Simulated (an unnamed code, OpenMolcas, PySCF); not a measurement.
The cost of calculations on C2H7NSi

C2H7NSi (SMILES C=NC[SiH3]) has 11 atoms, and is taken here as neutral and with spin multiplicity 3, which need not be its ground state. A run at the CCSD(T)/cc-pVDZ level (95 basis functions) needed 2.7 min in the unnamed code, on 1 thread of an Arm Neoverse V1.

Neighbour distances: Si–C 1.89 Å, C–N 1.26 to 1.44 Å, Si–H 1.48 to 1.49 Å, C–H 1.09 to 1.10 Å. Single points, run with the unnamed code. Settings: cc-pVDZ (95 functions); unrestricted.

Method    Energy (hartree)  Correlation energy (hartree)  Wall time  Hardware                   Notes
PBE       −424.13809        –                             18 s       1 thread, Arm Neoverse V1
r²SCAN    −424.36694        –                             43 s       1 thread, Arm Neoverse V1
HF        −423.02705        –                             15 s       1 thread, Arm Neoverse V1
HSE06     −424.17383        –                             33 s       1 thread, Arm Neoverse V2
PBE0      −424.18821        –                             32 s       1 thread, Arm Neoverse V1
r²SCAN0   −424.35183        –                             63 s       1 thread, Arm Neoverse V2
PBE-QIDH  −424.03398        –                             41 s       1 thread, Arm Neoverse V2  8 frozen orbitals
MP2       −423.52812        −0.50107                      16 s       1 thread, Arm Neoverse V1  8 frozen orbitals
RPA@PBE   −423.87898        −0.90239                      32 s       1 thread, Arm Neoverse V2  8 frozen orbitals
CCSD(T)   −423.60847        −0.58142                      2.7 min    1 thread, Arm Neoverse V1  8 frozen orbitals

No ratio to PBE is drawn for the higher levels, because of different hardware or settings or searches for a lower state. MP2 gives 86 % of the correlation energy of CCSD(T).

The geometry is the same as above. Single points, computed with OpenMolcas 26.06. Settings: cc-pVDZ (95 functions); unrestricted. Each run used 1 thread of an Intel Xeon Platinum 8375C (Ice Lake).

Method  Energy (hartree)  Dipole (D)
PBE     −424.13809        1.01
r²SCAN  −424.36696        1.03
HF      −423.02705        1.12
PBE0    −424.18821        1.06

The geometry is the same as above. Single points, run with PySCF 2.14.0. Settings: cc-pVDZ (95 functions); unrestricted. Each run used 1 thread of an Arm Neoverse V2.

Method   Energy (hartree)  Correlation energy (hartree)  Dipole (D)  Notes
PBE      −424.13809        –                             1.01
r²SCAN   −424.36694        –                             1.03
CCSD(T)  −423.60847        −0.58142                      –           8 frozen orbitals

The CCSD(T) (unnamed code) run was launched with:
    dft run in.yaml --threads 1 --pin off --max-ram 2610MiB --events-out events.jsonl --progress --plain --runs-dir runs

Times are wall-clock times, each measured once on a shared host, where other jobs can slow it. The times of the unnamed code are those of a development build of December 2026. Unless noted, its times include a search for a lower state from other starts. The results hold for the settings shown, and need not be converged.
